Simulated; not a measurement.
# C5H7N3Si: results and run times by method

C5H7N3Si (SMILES N#Cc1c(N)ccn1[SiH3]) has 16 atoms, and is taken here as neutral and with spin multiplicity 1. A run at the CCSD(T)/def2-SVP level (165 basis functions) took 37 s, on 2 threads of an Intel Xeon 6975P-C (Granite Rapids). Every run below took under a minute.

Neighbour distances include: Si–N 1.79 Å, C–N 1.18 to 1.41 Å, C–C 1.39 to 1.43 Å, Si–H 1.50 Å. Single points, computed with an electronic-structure code. Hardware for each run: 2 threads of an Intel Xeon 6975P-C (Granite Rapids).

| Method | Basis | Energy (hartree) | Correlation energy (hartree) | Wall time | Notes |
| --- | --- | --- | --- | --- | --- |
| MP2 | def2-TZVPP (388 functions) | −647.33787 | −1.50772 | 22 s | 13 frozen orbitals |
| CCSD(T) | def2-SVP (165 functions) | −646.66163 | −1.33545 | 37 s | 13 frozen orbitals |

No cost ratio is given, since the runs differ in settings.

Another geometry was used too. Neighbour distances include: Si–N 1.75 Å, C–N 1.15 to 1.39 Å, C–C 1.37 to 1.41 Å, Si–H 1.46 Å. Single point, computed with an electronic-structure code. Settings: def2-SVP (165 functions); no search from other starts. r²SCAN-D4 took 2.6 s on 2 threads of an Intel Xeon 6975P-C (Granite Rapids). Result: energy −647.90108 hartree, HOMO–LUMO gap 3.97 eV.

The CCSD(T)/def2-SVP run was launched with `dft run input.yaml --threads 2 --pin off --max-ram 5220MiB --events-out events.jsonl --progress --plain --runs-dir runs`.

Each time is the wall time of a single run on a host shared with other jobs, which makes it rough. The times of the program are those of a development build of December 2026. Unless noted, its times include a search for a lower state from other starts. Results belong to these settings; their convergence is not shown here.
